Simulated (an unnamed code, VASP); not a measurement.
# The cost of calculations on CdPbF6

The system is a crystal of composition CdPbF6. A relaxation of cell and atoms at the r²SCAN+rVV10 level (8 atoms, 6×6×6 k mesh) needed 31 s in the unnamed code, on 4 threads of an Arm Neoverse V1.

Starting cell: 8 atoms, space group R-3m, edges of 4.749 Å, angles of 94.8°, 13.24 Å³ per atom. Relaxation of cell and atoms, run with the unnamed code. Settings: plane waves to 500 eV with PAW; a 6×6×6 k mesh; no spin polarisation. r²SCAN+rVV10 took 31 s on 4 threads of an Arm Neoverse V1. Result: relaxed volume 12.95 Å³/atom, gap 1.97 eV.

The cell is the same as at the start above. Single point with forces, stress and fields on a grid, run with VASP 6.6.1. Settings: plane waves to 600 eV with PAW (Cd, F, Pb_d); a 4×4×4 k mesh; no spin polarisation; PBEsol. Result: gap 1.04 eV, pressure 0.2 GPa, largest force 0.054 eV/Å.

The r²SCAN+rVV10 run was launched with `dft run input.yaml --threads 4 --pin off --max-ram 4608MiB --backend cpu --events-out ev --progress --plain --runs-dir out`.

Times are wall-clock times, each measured once on a shared host, where other jobs can slow it. The unnamed code was a development build of December 2026, and later builds may differ in speed. Gaps are read on the k mesh, which can miss the band edges. The results hold for the settings shown, and need not be converged.
